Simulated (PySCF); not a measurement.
The cost of calculations on C5H4BrN5

C5H4BrN5 (SMILES Nc1ncnc2[nH]c(Br)nc12) has 15 atoms, and is taken here as neutral and with spin multiplicity 1. An NMR calculation at the B3LYP/pcSseg-1 level (231 basis functions) finished in 1.9 min in PySCF, on 1 thread of an Intel Xeon at 2.3 GHz.

Neighbour distances include: C–Br 1.86 Å, C–N 1.29 to 1.37 Å, C–C 1.41 Å, N–H 1.00 to 1.01 Å. NMR calculations, run with PySCF 2.14.0 (with in-house routines). Settings: pcSseg-1 (231 functions); density fitting. Hardware for each run: 1 thread of an Intel Xeon at 2.3 GHz.

Method  Mean C shielding (ppm)  Mean H shielding (ppm)  HOMO–LUMO gap (eV)  Wall time
PBE     38.8                    24.98                   3.91                2.5 min
B3LYP   33.6                    25.10                   5.39                1.9 min
PBE0    39.8                    24.88                   5.78                2.2 min

No ratio to PBE is drawn for B3LYP or PBE0, because of possibly different loads on the hosts. A busy host probably lengthened the runs of PBE, B3LYP and PBE0.

Times are wall-clock times, each measured once on a shared host, where other jobs can slow it. The results hold for the settings shown, and need not be converged.
